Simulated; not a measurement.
# The cost of calculations on C3H4FN

C3H4FN has 9 atoms, and is taken here with a charge of +1 and with spin multiplicity 2. A run at the r²SCAN/def2-TZVP level (179 basis functions) needed 6.5 s, on 2 threads of an Intel Xeon Platinum 8259CL (Cascade Lake).

Neighbour distances: C–F 1.35 Å, C–N 1.27 to 1.37 Å, C–C 1.33 Å, C–H 1.08 to 1.09 Å. Single points with forces, run with an electronic-structure code. Settings: unrestricted. Each one ran with 2 threads of an Intel Xeon Platinum 8259CL (Cascade Lake).
- SVWN5 (ANO-RCC-VTZP, 206 functions; no search from other starts): 5.0 min; energy −269.04060 hartree
- r²SCAN (def2-TZVP, 179 functions): 6.5 s; energy −270.89131 hartree

No ratio is drawn from the two times, since the runs differ in settings.

The r²SCAN/def2-TZVP run was launched with `dft run in.yaml --threads 2 --pin off --events-out ev --progress --plain --max-ram 4352MiB`.

Each time is the wall time of a single run on a host shared with other jobs, which makes it rough. The program was a development build of December 2026, and later builds may differ in speed. Unless noted, its times include a search for a lower state from other starts. Results belong to these settings; their convergence is not shown here.
